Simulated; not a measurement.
# C4H2FNO at 2 levels of theory: results, times and hardware

C4H2FNO (SMILES N#CC1C=C(F)O1) has 9 atoms, and is taken here as neutral and with spin multiplicity 1. A run at the r²SCAN-D4/def2-SVP level (108 basis functions) needed 1.3 s, on 2 threads of an Intel Xeon at 2.7 GHz. Every run below took under ten seconds.

Neighbour distances include: C–F 1.31 Å, C–O 1.36 to 1.46 Å, C–N 1.14 Å, C–C 1.33 to 1.52 Å. Single points, computed with an electronic-structure code. Each one ran with 2 threads of an Intel Xeon at 2.7 GHz.

| Method | Basis | Energy (hartree) | Wall time | Notes |
| --- | --- | --- | --- | --- |
| r²SCAN-D4 | def2-SVP (108 functions) | −382.85296 | 1.3 s | no search from other starts |
| HF | STO-3G (37 functions) | −376.30261 | 0.20 s |  |

No ratio is drawn from the two times, since the runs differ in settings.

The r²SCAN-D4/def2-SVP run was launched with `dft run input.yaml --threads 2 --pin off --max-ram 4350MiB --events-out events.jsonl --progress --plain --runs-dir runs`.

Times are wall-clock times, each measured once on a shared host, where other jobs can slow it. The program was a development build of December 2026, and later builds may differ in speed. Unless noted, its times include a search for a lower state from other starts. Results belong to these settings; their convergence is not shown here.
